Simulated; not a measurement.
# C2H5BrOSi: results and run times by method

C2H5BrOSi (SMILES C[Si]1(Br)CO1) has 10 atoms, and is taken here as neutral and with spin multiplicity 1. A run at the CCSD(T)/def2-TZVPP level (253 basis functions) finished in 4.5 min, on 4 threads of an Arm Neoverse V1. Every run below took under five minutes.

Neighbour distances include: Si–Br 2.21 Å, Si–O 1.65 Å, Si–C 1.80 to 1.84 Å, C–O 1.49 Å. Single points, run with an electronic-structure code. Hardware for each run: 4 threads of an Arm Neoverse V1.

| Method | Basis | Energy (hartree) | Correlation energy (hartree) | HOMO–LUMO gap (eV) | Dipole (D) | Wall time | Notes |
| --- | --- | --- | --- | --- | --- | --- | --- |
| BLYP-D4 | def2-TZVPP (253 functions) | −3018.20474 | – | 5.43 | – | 2.4 s |  |
| revPBE-D4 | def2-TZVPP (253 functions) | −3017.91390 | – | 5.50 | – | 2.5 s |  |
| B97M-V | def2-TZVPP (253 functions) | −3017.66522 | – | 6.10 | – | 12 s |  |
| r²SCAN-D4 | def2-TZVPP (253 functions) | −3018.09877 | – | 6.05 | 2.39 | 6.5 s | also forces |
| BHLYP-D4 | def2-TZVPP (253 functions) | −3018.13194 | – | 9.75 | – | 4.3 s |  |
| HSE06-D4 | def2-TZVPP (253 functions) | −3017.62082 | – | 6.87 | – | 4.4 s |  |
| PBE0-D4 | def2-TZVPP (253 functions) | −3017.63131 | – | 7.65 | – | 4.1 s |  |
| B2PLYP | def2-TZVPP (253 functions) | −3017.59354 | – | – | – | 7.5 s | 17 frozen orbitals |
| MP2 | def2-QZVPP (480 functions) | −3016.38280 | −1.33698 | – | – | 29 s | 17 frozen orbitals |
| RPA@PBE | def2-TZVPP (253 functions) | −3016.44924 | −1.53283 | – | – | 6.5 s | 17 frozen orbitals |
| CCSD(T) | def2-TZVPP (253 functions) | −3016.01974 | −1.03981 | – | – | 4.5 min | 17 frozen orbitals |

At the same numerical settings on the same kind of machine, B2PLYP/def2-TZVPP took about 3.1 times as long as BLYP-D4/def2-TZVPP, RPA@PBE/def2-TZVPP about 2.7 times and CCSD(T)/def2-TZVPP about 110 times. No ratio to BLYP-D4/def2-TZVPP is drawn for r²SCAN-D4/def2-TZVPP or MP2/def2-QZVPP, since the runs differ in settings.

The CCSD(T)/def2-TZVPP run was launched with `dft run in.yaml --threads 4 --pin off --events-out ev --progress --plain --max-ram 10444MiB`.

Each time is the wall time of a single run on a shared host, where other jobs can slow it. The program was a development build of December 2026, and later builds may differ in speed. Unless noted, its times include a search for a lower state from other starts. The results hold for the settings shown, and need not be converged.
